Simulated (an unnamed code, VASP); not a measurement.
# Si33C31 at 2 levels of theory: results, times and hardware

The system is a supercell of composition Si33C31 with a charge of +1 per cell. A run at the HSE06 level (64 atoms, 1×1×1 shifted k mesh) finished in 3.4 min in the unnamed code, on 7 threads of an Arm Neoverse V2.

Cell: 64 atoms, edges of 8.714 Å, angles of 90°, 10.34 Å³ per atom. Single point with forces, populations and analysis of states, run with the unnamed code. Settings: plane waves to 420 eV with PAW; a 1×1×1 shifted k mesh; spin-polarised; symmetry off. HSE06 took 3.4 min on 7 threads of an Arm Neoverse V2. Result: largest force 0.270 eV/Å.

At one k point in this cell, the results of HSE06 may be off.

The cell is the same as above. Single point with forces, stress, populations and fields on a grid, computed with VASP 6.6.1. Settings: plane waves to 520 eV with PAW (C, Si); a 1×1×1 shifted k mesh; spin-polarised; symmetry off; PBEsol. Result: largest force 0.255 eV/Å, net moment 0.82 μB.

The HSE06 run was launched with `dft run in.yaml --threads 7 --pin off --max-ram 13300MiB --runs-dir r --events-out ev --progress --plain`.

Times are wall-clock times, each measured once on a shared host, where other jobs can slow it. The unnamed code was a development build of December 2026, and later builds may differ in speed. With spin, its times can include a search for a lower state. The 1×1×1 mesh is coarse, and a denser one would cost more. The results hold for the settings shown, and need not be converged.
